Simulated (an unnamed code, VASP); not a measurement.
# CsHg: results and run times by method

The system is a crystal of composition CsHg. A run at the PBE0 level (2 atoms, 3×3×3 k mesh) finished in 3.2 min in VASP, with 1 MPI rank on an AMD EPYC 9R45 (Zen 5).

Cell: 2 atoms, space group Pm-3m, edges of 4.027 Å, angles of 90°, 32.66 Å³ per atom. Single points, run with VASP 6.6.1. Settings: no spin polarisation.

| Method | Basis | k mesh | Gap (eV) | Pressure (GPa) | Wall time | Hardware |
| --- | --- | --- | --- | --- | --- | --- |
| PBE | PAW (Cs_sv, Hg), 500 eV | 5×5×5 | none | 8.1 | 7.3 s | 1 MPI rank, AMD EPYC 7R13 (Zen 3) |
| revPBE | PAW (Cs_sv, Hg), 500 eV | 5×5×5 | none | 9.5 | 8.8 s | 1 MPI rank, AMD EPYC 7R13 (Zen 3) |
| PBE0 | PAW (Cs_sv, Hg), 400 eV | 3×3×3 | none | 7.5 | 3.2 min | 1 MPI rank, AMD EPYC 9R45 (Zen 5) |

No ratio to PBE is drawn for PBE0, since the runs differ in hardware and settings. The time of PBE0 includes a first step with PBE, which took 2.3 s. A busy host probably lengthened the runs of PBE and revPBE.

Starting cell: 2 atoms, space group Pm-3m, edges of 4.057 Å, angles of 90°, 33.39 Å³ per atom. Relaxation of cell and atoms, computed with the unnamed code. Further output: fields on a grid. Settings: plane waves to 500 eV with PAW; a 5×5×5 k mesh; no spin polarisation. r²SCAN result: relaxed volume 45.81 Å³/atom, no gap.

Each step of the PBE0 run was launched with `mpirun -np 1 vasp_std > vasp.out`.

Each time is the wall time of a single run on a shared host, where other jobs can slow it. The unnamed code was a development build of December 2026. The 3×3×3 mesh is coarse, and a denser one would cost more. The results hold for the settings shown, and need not be converged.
